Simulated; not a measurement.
# How long does r²SCAN take for Li2Ti2O5?

The system is a crystal of composition Li2Ti2O5. A run at the r²SCAN level (18 atoms, 4×4×4 k mesh) finished in 2.1 min, on 1 thread of an Arm Neoverse V1. Every run below took under five minutes.

Cell: 18 atoms, space group Ccc2, edges of 8.489, 8.489 and 5.247 Å, angles of 90°, 90° and 137.3°, 14.24 Å³ per atom. Single points with forces, stress, populations and field gradients, computed with an electronic-structure code. Settings: a 4×4×4 k mesh; no spin polarisation. Each run used 1 thread of an Arm Neoverse V1.

| Method | Basis | Gap (eV) | Pressure (GPa) | Largest force (eV/Å) | Wall time |
| --- | --- | --- | --- | --- | --- |
| PBE | PAW, 420 eV | 3.81 | −1.2 | 0.322 | 61 s |
| r²SCAN | PAW, 500 eV | 4.22 | −3.8 | 0.572 | 2.1 min |

No ratio is drawn from the two times, since the runs differ in settings.

The r²SCAN run was launched with `dft run input.yaml --threads 1 --pin off --max-ram 2560MiB --backend cpu --events-out ev --progress --plain --runs-dir out`.

Times are wall-clock times, each measured once on a host shared with other jobs, which makes it rough. The times of the program are those of a development build of December 2026. Gaps are read on the k mesh, which can miss the band edges. Results belong to these settings; their convergence is not shown here.
